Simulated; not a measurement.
# Si2H4O6 at 10 levels of theory: results, times and hardware

Si2H4O6 has 12 atoms, and is taken here as neutral and with spin multiplicity 1. A run at the CCSD(T)/def2-SVP level (140 basis functions) needed 30 s, on 4 threads of an Arm Neoverse V2, building on an earlier run.

Neighbour distances: Si–Si 2.40 Å, Si–O 1.63 to 1.69 Å, O–H 0.96 Å. Single points, computed with an electronic-structure code. Settings: no search from other starts. Hardware for each run: 4 threads of an Arm Neoverse V2.

| Method | Basis | Energy (hartree) | Correlation energy (hartree) | HOMO–LUMO gap (eV) | Dipole (D) | Wall time | Notes |
| --- | --- | --- | --- | --- | --- | --- | --- |
| LDA | def2-TZVP (284 functions) | −1027.86799 | – | 6.21 | – | 1.9 s | started from an earlier run |
| PBE-D4 | def2-TZVP (284 functions) | −1032.60838 | – | 6.21 | – | 3.1 s | started from an earlier run |
| r²SCAN-D4 | def2-TZVP (284 functions) | −1033.11586 | – | 7.22 | – | 6.5 s | started from an earlier run |
| HF | STO-3G (52 functions) | −1016.75947 | – | 19.31 | – | 0.20 s |  |
| HSE06-D4 | def2-TZVP (284 functions) | −1032.62591 | – | 8.07 | – | 6.0 s | started from an earlier run |
| PBE0-D4 | def2-TZVP (284 functions) | −1032.65843 | – | 8.85 | – | 5.5 s | started from an earlier run |
| ωB97M-V | def2-TZVPP (326 functions) | −1033.23567 | – | – | 0.08 | 21 s | also forces |
| MP2 | def2-TZVP (284 functions) | −1031.64969 | −1.62445 | – | – | 5.5 s | 16 frozen orbitals; started from an earlier run |
| RPA@PBE | def2-TZVP (284 functions) | −1032.36911 | −2.44706 | – | – | 9.5 s | 16 frozen orbitals; started from an earlier run |
| CCSD(T) | def2-SVP (140 functions) | −1030.53477 | −1.33108 | – | – | 30 s | 16 frozen orbitals; started from an earlier run |

No ratio to PBE-D4/def2-TZVP is drawn for the higher levels, because of different settings or a start from an earlier run.

The CCSD(T)/def2-SVP run was launched with `dft run in.yaml --threads 4 --pin off --events-out ev --progress --plain --max-ram 4787MiB`.

Each time is the wall time of a single run on a shared host, where other jobs can slow it. The times of the program are those of a development build of December 2026. Results belong to these settings; their convergence is not shown here.
